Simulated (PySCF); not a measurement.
C5H8BrN at 2 levels of theory: results, times and hardware

C5H8BrN (SMILES CC(Br)C(C)C#N) has 15 atoms, and is taken here as neutral and with spin multiplicity 1. An NMR calculation at the PBE0/pcSseg-1 level (183 basis functions) needed 54 s in PySCF, on 1 thread of an AMD EPYC. Every run below took under five minutes.

Neighbour distances: C–Br 1.96 Å, C–N 1.16 Å, C–C 1.47 to 1.53 Å, C–H 1.10 to 1.11 Å. NMR calculations, computed with PySCF 2.14.0 (with in-house routines). Settings: pcSseg-1 (183 functions); density fitting. Each run used 1 thread of an AMD EPYC.

Method  Mean C shielding (ppm)  Mean H shielding (ppm)  HOMO–LUMO gap (eV)  Wall time  Notes
BP86    124.9                   29.26                   5.53                71 s
PBE0    129.4                   29.15                   8.00                54 s       continuum solvent, chloroform

No ratio is drawn from the two times, since the runs differ in settings.

Times are wall-clock times, each measured once on a shared host, where other jobs can slow it. The results hold for the settings shown, and need not be converged.
